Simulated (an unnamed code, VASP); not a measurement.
# What PBE and r²SCAN cost for Al2BN3

The system is a crystal of composition Al2BN3. A run at the r²SCAN level (6 atoms, 6×6×8 shifted k mesh) finished in 6.2 min in VASP, with 1 MPI rank on an Intel Xeon 6975P-C (Granite Rapids).

Cell: 6 atoms, space group Cm, edges of 5.020, 5.020 and 3.113 Å, angles of 105.4°, 105.4° and 119.3°, 9.71 Å³ per atom. Single points with forces, stress and fields on a grid, computed with VASP 6.6.1. Settings: no spin polarisation.
- PBE (plane waves to 520 eV with PAW (Al, B, N); 6×6×8 mesh): 71 s with 1 MPI rank on an Intel Xeon Platinum 8124M (Skylake/Cascade Lake); gap 2.84 eV, pressure −0.1 GPa, largest force 0.026 eV/Å
- r²SCAN (plane waves to 660 eV with PAW (Al, B, N); 6×6×8 shifted mesh): 6.2 min with 1 MPI rank on an Intel Xeon 6975P-C (Granite Rapids); gap 3.47 eV, pressure −4.6 GPa, largest force 0.158 eV/Å

No cost ratio is given, since the runs differ in hardware and settings. The time of r²SCAN includes a first step with PBE, which took 79 s.

Starting cell: 12 atoms, space group Cm, edges of 5.697, 5.697 and 7.102 Å, angles of 104.3°, 104.3° and 30.5°, 9.43 Å³ per atom. Relaxation of cell and atoms, run with the unnamed code. Settings: plane waves to 500 eV with PAW; an 8×8×4 k mesh; no spin polarisation; r²SCAN on 2 threads of an Intel Xeon 6975P-C (Granite Rapids). Result: relaxed volume 8.90 Å³/atom, gap 4.92 eV.

Each step of the r²SCAN (VASP) run was launched with `mpirun -np 1 vasp_std > vasp.out`.

Times are wall-clock times, each measured once on a shared host, where other jobs can slow it. Gaps are read on the k mesh, which can miss the band edges. The results hold for the settings shown, and need not be converged.
